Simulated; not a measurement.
# C2H6CaSn: results and run times by method

C2H6CaSn has 10 atoms, and is taken here as neutral and with spin multiplicity 1. A run at the r²SCAN-D4/def2-SVP level (108 basis functions) needed 3.3 s, on 2 threads of an Arm Neoverse V1. Every run below took under ten seconds.

Neighbour distances include: Ca–Sn 2.74 Å, Sn–C 2.28 Å, C–C 1.52 Å, Sn–H 1.86 Å. Single points, run with an electronic-structure code. Hardware for each run: 2 threads of an Arm Neoverse V1.
- r²SCAN-D4 (def2-SVP, 108 functions; no search from other starts; core potential): 3.3 s; energy −971.50225 hartree
- HF (STO-3G, 56 functions): 0.60 s; energy −6711.50165 hartree

No ratio is drawn from the two times, since the runs differ in settings.

The r²SCAN-D4/def2-SVP run was launched with `dft run input.yaml --threads 2 --pin off --max-ram 4350MiB --events-out events.jsonl --progress --plain --runs-dir runs`.

Each time is the wall time of a single run on a shared host, where other jobs can slow it. The times of the program are those of a development build of December 2026. Unless noted, its times include a search for a lower state from other starts. Results belong to these settings; their convergence is not shown here.
